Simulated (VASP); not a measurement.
# SnTe at 2 levels of theory: results, times and hardware

The system is a crystal of composition SnTe. A run at the r²SCAN level (4 atoms, 4×3×4 shifted k mesh) finished in 4.1 min in VASP, with 1 MPI rank on an Intel Xeon Platinum 8375C (Ice Lake).

Cell: 4 atoms, space group Cmcm, edges of 4.493, 6.502 and 4.502 Å, angles of 90°, 90° and 69.8°, 30.85 Å³ per atom. Single point with forces and stress, computed with VASP 6.6.1. Settings: plane waves to 520 eV with PAW (Sn_d, Te); a 4×3×4 shifted k mesh; no spin polarisation. r²SCAN took 4.1 min with 1 MPI rank on an Intel Xeon Platinum 8375C (Ice Lake). Result: gap 0.38 eV, pressure 1.6 GPa, largest force 0.221 eV/Å.

The time of r²SCAN includes a first step with PBE, which took 75 s.

Another cell: 4 atoms, space group Cmcm, edges of 6.540, 6.540 and 4.381 Å, angles of 90°, 90° and 136.7°, 32.14 Å³ per atom. Single point with forces and stress, computed with VASP 6.6.1. Settings: plane waves to 520 eV with PAW (Sn_d, Te); an 8×8×8 k mesh; no spin polarisation. PBEsol took 13 min with 1 MPI rank on an Intel Xeon Platinum 8259CL (Cascade Lake). Result: gap 0.01 eV, pressure 12.9 GPa, largest force 7.760 eV/Å.

The forces show that the atoms are well away from equilibrium.

Each step of the r²SCAN run was launched with `mpirun -np 1 vasp_std > vasp.out`.

Each time is the wall time of a single run on a host shared with other jobs, which makes it rough. Gaps are read on the k mesh, which can miss the band edges. Results belong to these settings; their convergence is not shown here.
